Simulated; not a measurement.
# CH5SeSi at 11 levels of theory: results, times and hardware

CH5SeSi (SMILES C[Se][SiH2]) has 8 atoms, and is taken here as neutral and with spin multiplicity 2. A run at the CCSD(T)/def2-TZVPP level (191 basis functions) finished in 3.5 min, on 4 threads of an Arm Neoverse V1. Every run below took under five minutes.

Neighbour distances: Si–Se 2.26 Å, C–Se 1.96 Å, Si–H 1.49 to 1.50 Å, C–H 1.09 Å. Single points, computed with an electronic-structure code. Settings: unrestricted. Each run used 4 threads of an Arm Neoverse V1.

| Method | Basis | Energy (hartree) | Correlation energy (hartree) | Dipole (D) | Wall time | Notes |
| --- | --- | --- | --- | --- | --- | --- |
| LDA | def2-TZVPP (191 functions) | −2727.16937 | – | – | 2.2 s |  |
| revPBE-D4 | def2-TZVPP (191 functions) | −2731.90672 | – | – | 3.0 s |  |
| B97M-V | def2-TZVPP (191 functions) | −2731.64332 | – | – | 12 s |  |
| r²SCAN-D4 | def2-TZVPP (191 functions) | −2732.09566 | – | 1.49 | 7.0 s | also forces |
| CAM-B3LYP-D4 | def2-TZVPP (191 functions) | −2732.26229 | – | – | 7.0 s |  |
| HSE06-D4 | def2-TZVPP (191 functions) | −2731.69868 | – | – | 5.5 s |  |
| PBE0-D4 | def2-TZVPP (191 functions) | −2731.70528 | – | – | 5.5 s |  |
| PBE-QIDH | def2-TZVPP (191 functions) | −2731.28945 | – | – | 6.5 s | 15 frozen orbitals |
| MP2 | def2-QZVPP (366 functions) | −2730.50271 | −0.88131 | – | 21 s | 15 frozen orbitals |
| RPA@PBE | def2-TZVPP (191 functions) | −2730.46525 | −0.94986 | – | 4.4 s | 15 frozen orbitals |
| CCSD(T) | def2-TZVPP (191 functions) | −2730.18156 | −0.61836 | – | 3.5 min | 15 frozen orbitals |

No ratio to LDA/def2-TZVPP is drawn for the higher levels, because of different settings or searches for a lower state.

The CCSD(T)/def2-TZVPP run was launched with `dft run in.yaml --threads 4 --pin off --events-out ev --progress --plain --max-ram 10444MiB`.

Times are wall-clock times, each measured once on a host shared with other jobs, which makes it rough. The times of the program are those of a development build of December 2026. Unless noted, its times include a search for a lower state from other starts. Results belong to these settings; their convergence is not shown here.
